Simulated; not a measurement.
# What PBE0 and RPA@HF cost for TiI2F2

TiI2F2 has 5 atoms, and is taken here with a charge of +1 and with spin multiplicity 2. A run at the RPA@HF/def2-TZVP level (207 basis functions) needed 3.4 min, on 4 threads of an Arm Neoverse V1.

Neighbour distances: Ti–I 2.54 Å, Ti–F 1.73 Å. Single point, computed with an electronic-structure code. Settings: def2-TZVP (207 functions); unrestricted; core potential. RPA@HF (15 frozen orbitals) took 3.4 min on 4 threads of an Arm Neoverse V1. Result: energy −1642.44392 hartree, correlation energy −1.84559 hartree.

⟨S²⟩ of the unrestricted determinant reaches 1.53, against 0.75 for a pure spin state.

Another geometry was used too. Neighbour distances: Ti–I 2.54 Å, Ti–F 1.72 Å. Single point, run with an electronic-structure code. Settings: def2-TZVPD (246 functions); unrestricted; core potential. PBE0 took 59 s on 2 threads of an Arm Neoverse V1. Result: energy −1644.20116 hartree.

The RPA@HF/def2-TZVP run was launched with `dft run in.yaml --threads 4 --pin off --events-out ev --progress --plain --max-ram 11315MiB`.

Times are wall-clock times, each measured once on a shared host, where other jobs can slow it. The program was a development build of December 2026, and later builds may differ in speed. Unless noted, its times include a search for a lower state from other starts. The results hold for the settings shown, and need not be converged.
